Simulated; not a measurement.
# Zn3Tl: results and run times by method

The system is a crystal of composition Zn3Tl. A run at the r²SCAN0-D4 level (4 atoms, 4×4×4 k mesh) took 61 s, on 2 threads of an Intel Xeon Platinum 8488C (Sapphire Rapids). Every run below took under five minutes.

Cell: 4 atoms, space group Pm-3m, edges of 4.311 Å, angles of 90°, 20.04 Å³ per atom. Single points with forces and stress, run with an electronic-structure code. Settings: no spin polarisation.

| Method | Basis | k mesh | Gap (eV) | Pressure (GPa) | Wall time | Hardware | Notes |
| --- | --- | --- | --- | --- | --- | --- | --- |
| PBE | PAW, 420 eV | 6×6×6 | none | −1.6 | 3.4 s | 2 threads, Intel Xeon at 2.5 GHz (Skylake/Cascade Lake) |  |
| r²SCAN0-D4 | PAW, 500 eV | 4×4×4 | none | −6.4 | 61 s | 2 threads, Intel Xeon Platinum 8488C (Sapphire Rapids) | also DOS |

No cost ratio is given, since the runs differ in hardware and settings.

The r²SCAN0-D4 run was launched with `dft run input.yaml --threads 2 --pin off --max-ram 5632MiB --backend cpu --events-out ev --progress --plain --runs-dir out`.

Each time is the wall time of a single run on a host shared with other jobs, which makes it rough. The times of the program are those of a development build of December 2026. Results belong to these settings; their convergence is not shown here.
